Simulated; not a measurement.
# Timings for CH4AlN: PBE, CCSD(T) and more

CH4AlN has 7 atoms, and is taken here with a charge of +1 and with spin multiplicity 2. A run at the CCSD(T)/def2-TZVPP level (160 basis functions) took 48 s, on 2 threads of an Arm Neoverse V2. Every run below took under a minute.

Neighbour distances include: Al–C 1.98 Å, C–N 1.28 Å, Al–H 1.58 to 1.59 Å, N–H 1.03 Å. Single points, computed with an electronic-structure code. Settings: unrestricted. Each one ran with 2 threads of an Arm Neoverse V2.

| Method | Basis | Energy (hartree) | Correlation energy (hartree) | Wall time | Notes |
| --- | --- | --- | --- | --- | --- |
| PBE-D4 | def2-TZVPP (160 functions) | −337.09095 | – | 3.5 s |  |
| r²SCAN-D4 | def2-TZVPP (160 functions) | −337.25815 | – | 6.5 s |  |
| B3LYP-D4 | def2-TZVPP (160 functions) | −337.37390 | – | 4.2 s |  |
| PBE0-D4 | def2-TZVPP (160 functions) | −337.10932 | – | 3.8 s |  |
| ωB97M-V | def2-TZVPP (160 functions) | −337.27383 | – | 9.5 s |  |
| B2PLYP | def2-TZVPP (160 functions) | −337.14186 | – | 8.0 s | 7 frozen orbitals |
| MP2 | def2-QZVPP (304 functions) | −336.67210 | −0.41445 | 27 s | 7 frozen orbitals |
| CCSD(T) | def2-TZVPP (160 functions) | −336.70416 | −0.45807 | 48 s | 7 frozen orbitals |

No ratio to PBE-D4/def2-TZVPP is drawn for the higher levels, because of different settings or searches for a lower state. The T1 diagnostic reaches 0.063, so coupled cluster is less dependable here than usual.

The CCSD(T)/def2-TZVPP run was launched with `dft run in.yaml --threads 2 --pin off --events-out ev --progress --plain --max-ram 4352MiB`.

Each time is the wall time of a single run on a host shared with other jobs, which makes it rough. The program was a development build of December 2026, and later builds may differ in speed. Unless noted, its times include a search for a lower state from other starts. The results hold for the settings shown, and need not be converged.
